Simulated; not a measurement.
# BGeNH: results and run times by method

BGeNH has 4 atoms, and is taken here as neutral and with spin multiplicity 4, which need not be its ground state. A run at the CCSDT(Q)/cc-pVDZ level (60 basis functions) needed 5.6 min, on 1 thread of an Arm Neoverse V1. Every run below took under ten minutes.

Neighbour distances: Ge–N 1.90 Å, B–N 1.36 Å, B–H 1.15 Å. The geometry need not be a minimum. Single points, computed with an electronic-structure code. Settings: cc-pVDZ (60 functions). Each run used 1 thread of an Arm Neoverse V1.

| Method | Energy (hartree) | Correlation energy (hartree) | Wall time | Notes |
| --- | --- | --- | --- | --- |
| PBE | −2156.59466 | – | 6.0 s | unrestricted |
| B97M-V | −2156.61545 | – | 29 s | unrestricted |
| r²SCAN | −2156.95553 | – | 20 s | unrestricted |
| HF | −2154.93050 | – | 7.5 s | unrestricted |
| B3LYP | −2157.06056 | – | 8.5 s | unrestricted |
| PBE0 | −2156.64546 | – | 8.5 s | unrestricted |
| ωB97M-V | −2156.85662 | – | 27 s | unrestricted |
| B2PLYP | −2156.50496 | – | 16 s | 16 frozen orbitals; unrestricted |
| MP2 | −2155.17177 | −0.24127 | 8.0 s | 16 frozen orbitals; unrestricted |
| RPA@PBE | −2155.36011 | −0.49600 | 8.5 s | 16 frozen orbitals; unrestricted |
| CCSD(T) | −2155.22648 | −0.33528 | 45 s | 16 frozen orbitals; restricted open-shell |
| CCSDT(Q) | −2155.23310 | −0.34189 | 5.6 min | 16 frozen orbitals; restricted open-shell |

No ratio to PBE is drawn for the higher levels, because of different settings or searches for a lower state. CCSDT(Q) lies 6.62 millihartree below CCSD(T). The T1 diagnostic reaches 0.094, so coupled cluster is less dependable here than usual.

The CCSDT(Q) run was launched with `dft run in.yaml --threads 1 --pin off --events-out ev --progress --plain --max-ram 2393MiB`.

Times are wall-clock times, each measured once on a host shared with other jobs, which makes it rough. The times of the program are those of a development build of December 2026. Unless noted, its times include a search for a lower state from other starts. The results hold for the settings shown, and need not be converged.
